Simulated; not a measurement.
# What PBE and CCSD(T) cost for C5H10

C5H10 has 15 atoms, and is taken here with a charge of +1 and with spin multiplicity 2. A run at the CCSD(T)/cc-pVDZ level (120 basis functions) finished in 5.6 min, on 1 thread of an Arm Neoverse V2.

Neighbour distances: C–C 1.33 to 1.53 Å, C–H 1.08 to 1.10 Å. Single points, computed with an electronic-structure code. Settings: unrestricted.

| Method | Basis | Energy (hartree) | Correlation energy (hartree) | Wall time | Hardware | Notes |
| --- | --- | --- | --- | --- | --- | --- |
| PBE | cc-pVDZ (120 functions) | −195.92097 | – | 18 s | 1 thread, Arm Neoverse V2 |  |
| SVWN5 | cc-pVDZ (120 functions) | −194.31443 | – | 11 s | 1 thread, Arm Neoverse V2 |  |
| r²SCAN | cc-pVDZ (120 functions) | −196.08404 | – | 32 s | 1 thread, Arm Neoverse V2 |  |
| HF | cc-pVDZ (120 functions) | −194.87095 | – | 7.8 s | 1 thread, Arm Neoverse V2 |  |
| B3LYP | 6-31G* (95 functions) | −196.20904 | – | 18 s | 1 thread, Arm Neoverse V2 |  |
| B2GP-PLYP | 6-31++G** (150 functions) | −195.92902 | – | 14 s | 4 threads, Arm Neoverse V1 | 5 frozen orbitals; also forces |
| MP2 | cc-pVDZ (120 functions) | −195.52293 | −0.65198 | 9.3 s | 1 thread, Arm Neoverse V2 | 5 frozen orbitals |
| CCSD(T) | cc-pVDZ (120 functions) | −195.61766 | −0.74671 | 5.6 min | 1 thread, Arm Neoverse V2 | 5 frozen orbitals |

No ratio to PBE/cc-pVDZ is drawn for the higher levels, because of different hardware or settings or searches for a lower state. MP2/cc-pVDZ gives 87 % of the correlation energy of CCSD(T)/cc-pVDZ.

The CCSD(T)/cc-pVDZ run was launched with `dft run molecule.yaml --threads 1 --pin off --max-ram 3480MiB --events-out events.jsonl --progress --plain --runs-dir runs`.

Times are wall-clock times, each measured once on a host shared with other jobs, which makes it rough. The times of the program are those of a development build of December 2026. Unless noted, its times include a search for a lower state from other starts. Results belong to these settings; their convergence is not shown here.
